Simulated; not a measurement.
# Timings for Te3: PBE, CCSD(T) and more

Te3 has 3 atoms, and is taken here as neutral and with spin multiplicity 1. A run at the CCSD(T)/def2-TZVPP level (150 basis functions) needed 13 s, on 4 threads of an Arm Neoverse V1, building on an earlier run. Every run below took under a minute.

Neighbour distances: Te–Te 2.77 Å. Single points, computed with an electronic-structure code. Settings: no search from other starts; core potential; started from an earlier run. Each one ran with 4 threads of an Arm Neoverse V1.

| Method | Basis | Energy (hartree) | Correlation energy (hartree) | HOMO–LUMO gap (eV) | Wall time | Notes |
| --- | --- | --- | --- | --- | --- | --- |
| BLYP-D4 | def2-TZVP (150 functions) | −804.00075 | – | 1.20 | 1.3 s |  |
| PBE-D4 | def2-TZVP (150 functions) | −804.13164 | – | 1.23 | 1.3 s |  |
| r²SCAN-D4 | def2-TZVP (150 functions) | −804.45142 | – | 1.44 | 3.1 s |  |
| HF | def2-TZVP (150 functions) | −801.06097 | – | 7.91 | 2.0 s |  |
| CAM-B3LYP-D4 | def2-TZVP (150 functions) | −804.12009 | – | 5.01 | 2.4 s |  |
| r²SCANh-D4 | def2-TZVP (150 functions) | −804.41679 | – | 2.06 | 3.7 s |  |
| ωB97M-V | def2-TZVP (150 functions) | −804.05000 | – | 6.67 | 6.0 s |  |
| MP2 | def2-TZVP (150 functions) | −802.43516 | −1.37415 | – | 2.4 s | 12 frozen orbitals |
| RPA@PBE | def2-TZVP (150 functions) | −802.73045 | −1.70687 | – | 4.2 s | 12 frozen orbitals |
| CCSD(T) | def2-TZVPP (150 functions) | −802.38927 | −1.32827 | – | 13 s | 12 frozen orbitals |

No ratio to PBE-D4/def2-TZVP is drawn for the higher levels, because of different settings or a start from an earlier run.

The CCSD(T)/def2-TZVPP run was launched with `dft run in.yaml --threads 4 --pin off --events-out ev --progress --plain --max-ram 3916MiB`.

Times are wall-clock times, each measured once on a shared host, where other jobs can slow it. The times of the program are those of a development build of December 2026. Results belong to these settings; their convergence is not shown here.
